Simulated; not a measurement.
# Timings for CH2FSSn: HF and r²SCAN

CH2FSSn (SMILES F[CH2][Sn]=[S]) has 6 atoms, and is taken here as neutral and with spin multiplicity 2. A run at the r²SCAN-D4/def2-SVP level (82 basis functions) needed 13 s, on 1 thread of an AMD EPYC (Zen 3). Every run below took under a minute.

Neighbour distances: Sn–S 2.31 Å, Sn–C 2.40 Å, C–F 1.37 Å, C–H 1.09 Å. Single points, run with an electronic-structure code. Settings: unrestricted. Each run used 1 thread of an AMD EPYC (Zen 3).
- r²SCAN-D4 (def2-SVP, 82 functions; no search from other starts; core potential): 13 s; energy −751.37313 hartree
- HF (STO-3G, 48 functions): 30 s; energy −6493.04444 hartree

No ratio is drawn from the two times, since the runs differ in settings.

The r²SCAN-D4/def2-SVP run was launched with `dft run input.yaml --threads 1 --pin off --max-ram 2610MiB --events-out events.jsonl --progress --plain --runs-dir runs`.

Each time is the wall time of a single run on a host shared with other jobs, which makes it rough. The times of the program are those of a development build of December 2026. Unless noted, its times include a search for a lower state from other starts. The results hold for the settings shown, and need not be converged.
